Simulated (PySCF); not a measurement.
# CH2Br2OSi at 3 levels of theory: results, times and hardware

CH2Br2OSi (SMILES Br[SiH2]Br.[C-]#[O+]) has 7 atoms, and is taken here as neutral and with spin multiplicity 1. A run at the ωB97X-D3(BJ)/ma-def2-TZVP level (227 basis functions) finished in 12 s in PySCF, on 1 thread of an Arm Neoverse V2. Every run below took under a minute.

Neighbour distances: Si–Br 2.22 Å, C–O 1.13 Å, Si–H 1.48 Å. No bond of normal length joins SiH2Br2 and CO, which come within 3.24 Å. Single points, computed with PySCF 2.14.0 (with in-house routines). Settings: density fitting. Each run used 1 thread of an Arm Neoverse V2.

| Method | Basis | Energy (hartree) | HOMO–LUMO gap (eV) | Dipole (D) | Wall time | Notes |
| --- | --- | --- | --- | --- | --- | --- |
| TPSS-D3(BJ) | pcseg-2 (208 functions) | −5552.42460 | 5.67 | 1.40 | 21 s | continuum solvent, acetone |
| TPSSh | def2-SV(P) (114 functions) | −5551.45604 | 6.71 | 1.05 | 3.5 s |  |
| ωB97X-D3(BJ) | ma-def2-TZVP (227 functions) | −5552.35878 | 11.90 | 1.55 | 12 s | continuum solvent, dichloromethane |

No ratio to TPSS-D3(BJ)/pcseg-2 is drawn for TPSSh/def2-SV(P) or ωB97X-D3(BJ)/ma-def2-TZVP, since the runs differ in settings.

Times are wall-clock times, each measured once on a host shared with other jobs, which makes it rough. Results belong to these settings; their convergence is not shown here.
